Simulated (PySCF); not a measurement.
# C5H7N at 2 levels of theory: results, times and hardware

C5H7N (SMILES [H]N=CC12CC1C2) has 13 atoms, and is taken here as neutral and with spin multiplicity 1. An NMR calculation at the PBE0/pcSseg-1 level (137 basis functions) needed 31 s in PySCF, on 1 thread of an Intel Xeon at 2.5 GHz. Every run below took under five minutes.

Neighbour distances: C–N 1.26 Å, C–C 1.43 to 1.51 Å, N–H 1.02 Å, C–H 1.07 to 1.10 Å. NMR calculations, run with PySCF 2.14.0 (with in-house routines). Settings: density fitting.

| Method | Basis | Mean C shielding (ppm) | Mean H shielding (ppm) | HOMO–LUMO gap (eV) | Wall time | Hardware | Notes |
| --- | --- | --- | --- | --- | --- | --- | --- |
| HCTH407 | Sadlej pVTZ (207 functions) | 136.8 | 27.90 | 4.42 | 66 s | 1 thread, Arm Neoverse N1 |  |
| PBE0 | pcSseg-1 (137 functions) | 130.8 | 27.81 | 6.65 | 31 s | 1 thread, Intel Xeon at 2.5 GHz | also field gradients |

No ratio is drawn from the two times, since the runs differ in hardware and settings.

Times are wall-clock times, each measured once on a host shared with other jobs, which makes it rough. The results hold for the settings shown, and need not be converged.
